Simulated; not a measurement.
# Timings for CH3OSi: PBE, CCSD(T) and more

CH3OSi has 6 atoms, and is taken here as neutral and with spin multiplicity 2. A run at the CCSD(T)/def2-TZVPP level (146 basis functions) needed 26 s, on 2 threads of an Intel Xeon 6975P-C (Granite Rapids).

Neighbour distances: Si–O 1.51 Å, Si–C 1.73 Å, C–H 1.09 Å, H–H 0.75 Å. No bond of normal length joins CHOSi and H2, which come within 2.83 Å. Single points, run with an electronic-structure code. Settings: def2-TZVPP (146 functions); unrestricted. Each one ran with 2 threads of an Intel Xeon 6975P-C (Granite Rapids).
- PBE-D4: 1.5 s; energy −404.24923 hartree
- r²SCAN-D4: 3.5 s; energy −404.43918 hartree
- B3LYP-D4: 2.1 s; energy −404.55376 hartree
- PBE0-D4: 2.2 s; energy −404.26508 hartree
- ωB97M-V: 10 s; energy −404.45370 hartree
- CCSD(T) (7 frozen orbitals): 26 s; energy −403.85874 hartree, correlation energy −0.54873 hartree

No ratio to PBE-D4 is drawn for the higher levels, because of different settings or searches for a lower state. ⟨S²⟩ of the unrestricted determinant reaches 1.28, against 0.75 for a pure spin state. The T1 diagnostic reaches 0.067, so coupled cluster is less dependable here than usual.

The CCSD(T) run was launched with `dft run in.yaml --threads 2 --pin off --events-out ev --progress --plain --max-ram 4352MiB`.

Times are wall-clock times, each measured once on a shared host, where other jobs can slow it. The program was a development build of December 2026, and later builds may differ in speed. Unless noted, its times include a search for a lower state from other starts. Results belong to these settings; their convergence is not shown here.
